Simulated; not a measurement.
# The cost of calculations on C8Li

C8Li has 9 atoms, and is taken here with a charge of −1 and with spin multiplicity 1. A run at the CCSD(T)/def2-SVPD level (172 basis functions) needed 71 s, on 4 threads of an Arm Neoverse V1, building on an earlier run. Every run below took under five minutes.

Neighbour distances: C–C 1.25 to 1.37 Å, Li–C 2.20 to 2.50 Å. Single points, computed with an electronic-structure code. Settings: no search from other starts. Each one ran with 4 threads of an Arm Neoverse V1.

| Method | Basis | Energy (hartree) | Correlation energy (hartree) | HOMO–LUMO gap (eV) | Wall time | Notes |
| --- | --- | --- | --- | --- | --- | --- |
| PBE-D4 | def2-TZVPD (313 functions) | −311.86244 | – | 2.38 | 5.5 s | started from an earlier run; also forces |
| r²SCAN-D4 | def2-TZVPD (313 functions) | −312.06821 | – | 2.63 | 8.5 s | started from an earlier run |
| HF | STO-3G (45 functions) | −306.06794 | – | 9.71 | 0.20 s |  |
| HSE06-D4 | def2-TZVPD (313 functions) | −311.83241 | – | 3.26 | 7.0 s | started from an earlier run |
| PBE0-D4 | def2-TZVPD (313 functions) | −311.84901 | – | 4.00 | 8.5 s | started from an earlier run |
| r²SCAN0-D4 | def2-TZVPD (313 functions) | −312.00561 | – | 4.15 | 10 s | started from an earlier run |
| PBE-QIDH | def2-TZVPD (313 functions) | −311.78115 | – | – | 13 s | 8 frozen orbitals; started from an earlier run |
| MP2 | def2-TZVPD (313 functions) | −311.48147 | −1.26535 | – | 22 s | 8 frozen orbitals; started from an earlier run |
| CCSD(T) | def2-SVPD (172 functions) | −311.01982 | −1.13996 | – | 71 s | 8 frozen orbitals; started from an earlier run |

No ratio to PBE-D4/def2-TZVPD is drawn for the higher levels, since the runs differ in settings.

The CCSD(T)/def2-SVPD run was launched with `dft run in.yaml --threads 4 --pin off --events-out ev --progress --plain --max-ram 4787MiB`.

Times are wall-clock times, each measured once on a host shared with other jobs, which makes it rough. The times of the program are those of a development build of December 2026. The results hold for the settings shown, and need not be converged.
